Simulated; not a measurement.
How long does HSE06 take for In20GaC3As20H9?

The system is a slab of composition In20GaC3As20H9. A run at the HSE06-D3(BJ) level (53 atoms, 2×2×1 k mesh) took 1.7 min, on one NVIDIA H100 GPU and 4 threads of an AMD EPYC 7R13 (Zen 3).

Cell: 53 atoms, edges of 8.567, 12.116 and 24.067 Å, angles of 90°. Single points, run with an electronic-structure code. Settings: a 2×2×1 k mesh; no spin polarisation. Hardware for each run: one NVIDIA H100 GPU and 4 threads of an AMD EPYC 7R13 (Zen 3).

Method        Basis        Gap (eV)  Largest force (eV/Å)  Wall time  Notes
PBE-D3(BJ)    PAW, 550 eV  0.34      1.078                 13 s       also forces
r²SCAN        PAW, 500 eV  0.58      1.215                 36 s       also forces
HSE06-D3(BJ)  PAW, 420 eV  0.85      –                     1.7 min

No ratio to PBE-D3(BJ) is drawn for r²SCAN or HSE06-D3(BJ), since the runs differ in settings. The forces show that the atoms are well away from equilibrium. A busy host probably lengthened the run of r²SCAN.

Each time is the wall time of a single run on a host shared with other jobs, which makes it rough. Other jobs may have used the GPU too. The program was a development build of December 2026, and later builds may differ in speed. Gaps lie between the cell's highest filled and lowest empty level on the k mesh. The results hold for the settings shown, and need not be converged.
